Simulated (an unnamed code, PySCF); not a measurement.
# C3H7FOSi: results and run times by method

C3H7FOSi (SMILES F[SiH]1CCCO1) has 13 atoms, and is taken here as neutral and with spin multiplicity 1. A run at the CCSD(T)/def2-SVP level (123 basis functions) finished in 14 s in the unnamed code, on 2 threads of an Intel Xeon.

Neighbour distances include: Si–F 1.61 Å, Si–O 1.62 Å, Si–C 1.90 Å, C–O 1.41 Å. NMR calculations, computed with PySCF 2.14.0 (with in-house routines). Settings: pcSseg-1 (144 functions); density fitting. Each one ran with 1 thread of an AMD EPYC 9R45 (Zen 5).
- OPBE: mean C shielding 149.4 ppm, mean H shielding 28.86 ppm, HOMO–LUMO gap 7.12 eV
- CAM-B3LYP (also field gradients): mean C shielding 147.5 ppm, mean H shielding 29.10 ppm, HOMO–LUMO gap 11.64 eV
- PBE0 (also field gradients): mean C shielding 149.4 ppm, mean H shielding 29.00 ppm, HOMO–LUMO gap 9.30 eV

No ratio to OPBE is drawn for CAM-B3LYP or PBE0, since the runs differ in settings.

Another geometry was used too. Neighbour distances include: Si–F 1.63 Å, Si–O 1.67 Å, Si–C 1.88 Å, C–O 1.43 Å. Single points, run with the unnamed code. Hardware for each run: 2 threads of an Intel Xeon.
- MP2 (def2-TZVPP, 295 functions; 10 frozen orbitals): 13 s; energy −582.27578 hartree, correlation energy −1.11158 hartree
- CCSD(T) (def2-SVP, 123 functions; 10 frozen orbitals): 14 s; energy −581.65557 hartree, correlation energy −0.95376 hartree

No cost ratio is given, since the runs differ in settings.

Neighbour distances include: Si–F 1.61 Å, Si–O 1.62 Å, Si–C 1.90 Å, C–O 1.41 Å. Single point, computed with the unnamed code. Settings: def2-SVP (123 functions); no search from other starts. r²SCAN-D4 took 2.0 s on 2 threads of an Intel Xeon. Result: energy −582.69848 hartree.

The CCSD(T)/def2-SVP run was launched with `dft run input.yaml --threads 2 --pin off --max-ram 4350MiB --events-out events.jsonl --progress --plain --runs-dir runs`.

Times are wall-clock times, each measured once on a host shared with other jobs, which makes it rough. The times of the unnamed code are those of a development build of December 2026. Unless noted, its times include a search for a lower state from other starts. The results hold for the settings shown, and need not be converged.
